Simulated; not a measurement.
Ag2Cl2: results and run times by method

Ag2Cl2 has 4 atoms, and is taken here with a charge of −1 and with spin multiplicity 4, which need not be its ground state. A run at the CCSD(T)/def2-SVPD level (122 basis functions) finished in 2.6 min, on 4 threads of an Arm Neoverse V1, building on an earlier run. Every run below took under five minutes.

Neighbour distances: Ag–Ag 3.00 Å, Ag–Cl 2.45 to 2.63 Å. Single points, computed with an electronic-structure code. Settings: unrestricted; no search from other starts; core potential; started from an earlier run. Hardware for each run: 4 threads of an Arm Neoverse V1.

Method      Basis                       Energy (hartree)  Correlation energy (hartree)  Wall time  Notes
BLYP-D4     def2-TZVPD (172 functions)  −1214.43137       –                             5.0 s
PBE-D4      def2-TZVPD (172 functions)  −1214.14401       –                             3.9 s
r²SCAN-D4   def2-TZVPD (172 functions)  −1214.53025       –                             10 s
HF          def2-TZVPD (172 functions)  −1211.29344       –                             9.5 s
BHLYP-D4    def2-TZVPD (172 functions)  −1214.27387       –                             9.5 s
PBE0-D4     def2-TZVPD (172 functions)  −1214.16296       –                             6.5 s
r²SCANh-D4  def2-TZVPD (172 functions)  −1214.48919       –                             13 s
MP2         def2-TZVPD (172 functions)  −1212.62656       −1.33313                      6.0 s      10 frozen orbitals
RPA@PBE     def2-TZVPD (172 functions)  −1213.12257       −1.92101                      8.0 s      10 frozen orbitals
CCSD(T)     def2-SVPD (122 functions)   −1211.96229       −1.03112                      2.6 min    10 frozen orbitals

No ratio to PBE-D4/def2-TZVPD is drawn for the higher levels, because of different settings or a start from an earlier run. The highest filled level lies above zero in at least one run, where the extra charge is then held only by the finite basis.

The CCSD(T)/def2-SVPD run was launched with:
    dft run in.yaml --threads 4 --pin off --events-out ev --progress --plain --max-ram 3916MiB

Times are wall-clock times, each measured once on a shared host, where other jobs can slow it. The times of the program are those of a development build of December 2026. The results hold for the settings shown, and need not be converged.
